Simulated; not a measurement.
# CH8Si2Te at 8 levels of theory: results, times and hardware

CH8Si2Te (SMILES [SiH3]C[SiH2][TeH]) has 12 atoms, and is taken here as neutral and with spin multiplicity 1. A run at the CCSD(T)/def2-TZVPP level (277 basis functions) finished in 7.2 min, on 4 threads of an AMD EPYC 7R13 (Zen 3).

Neighbour distances include: Si–Te 2.50 Å, Si–C 1.87 to 1.88 Å, Te–H 1.66 Å, Si–H 1.48 to 1.49 Å. Single points, run with an electronic-structure code. Settings: core potential. Each one ran with 4 threads of an AMD EPYC 7R13 (Zen 3).

| Method | Basis | Energy (hartree) | Correlation energy (hartree) | HOMO–LUMO gap (eV) | Dipole (D) | Wall time | Notes |
| --- | --- | --- | --- | --- | --- | --- | --- |
| PBE-D4 | def2-TZVPP (277 functions) | −889.61565 | – | 4.09 | 1.30 | 4.0 s | also forces |
| r²SCAN-D4 | def2-TZVPP (277 functions) | −890.01063 | – | 4.55 | 1.41 | 7.0 s | also forces |
| PBE0-D4 | def2-TZVPP (277 functions) | −889.70618 | – | 5.92 | – | 8.5 s |  |
| ωB97M-V | def2-TZVPP (277 functions) | −889.87161 | – | 9.79 | 1.43 | 22 s | also forces |
| ωB97X-V | def2-TZVPP (277 functions) | −889.86846 | – | 10.11 | – | 14 s |  |
| B2PLYP | def2-TZVPP (277 functions) | −889.51826 | – | – | – | 12 s | 15 frozen orbitals |
| MP2 | def2-QZVPP (519 functions) | −888.56984 | −1.09296 | – | – | 64 s | 15 frozen orbitals |
| CCSD(T) | def2-TZVPP (277 functions) | −888.41800 | −0.96287 | – | – | 7.2 min | 15 frozen orbitals |

On like hardware and at like settings, r²SCAN-D4/def2-TZVPP took about 1.7 times as long as PBE-D4/def2-TZVPP, and ωB97M-V/def2-TZVPP about 5.5 times. No ratio to PBE-D4/def2-TZVPP is drawn for the other higher levels, since the runs differ in settings.

The CCSD(T)/def2-TZVPP run was launched with `dft run in.yaml --threads 4 --pin off --events-out ev --progress --plain --max-ram 10444MiB`.

Times are wall-clock times, each measured once on a host shared with other jobs, which makes it rough. The program was a development build of December 2026, and later builds may differ in speed. Unless noted, its times include a search for a lower state from other starts. The results hold for the settings shown, and need not be converged.
